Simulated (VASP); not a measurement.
How long does r²SCAN take for MgCr2Ag2O8?

The system is a crystal of composition MgCr2Ag2O8. A run at the r²SCAN level (13 atoms, 4×5×5 k mesh) finished in 11 min in VASP, with 1 MPI rank on an Intel Xeon 6975P-C (Granite Rapids).

Cell: 13 atoms, space group Amm2, edges of 6.520, 5.556 and 5.556 Å, angles of 69.9°, 90° and 90°, 14.54 Å³ per atom. Single points with forces, stress and field gradients, run with VASP 6.6.1. Settings: plane waves to 520 eV with PAW (Ag, Cr_pv, Mg, O); a 4×5×5 k mesh; no spin polarisation. Each one ran with 1 MPI rank on an Intel Xeon 6975P-C (Granite Rapids).

Method  Gap (eV)  Pressure (GPa)  Largest force (eV/Å)  Wall time
PBE     1.23      −1.7            0.347                 4.2 min
r²SCAN  1.36      −5.4            0.682                 11 min

No cost ratio is given, because of possibly different loads on the hosts. The gap is 0.13 eV wider with r²SCAN than with PBE. The time of r²SCAN includes a first step with PBE, which took 3.0 min.

Each step of the r²SCAN run was launched with:
    mpirun -np 1 vasp_std > vasp.out

Times are wall-clock times, each measured once on a shared host, where other jobs can slow it. Gaps are read on the k mesh, which can miss the band edges. The results hold for the settings shown, and need not be converged.
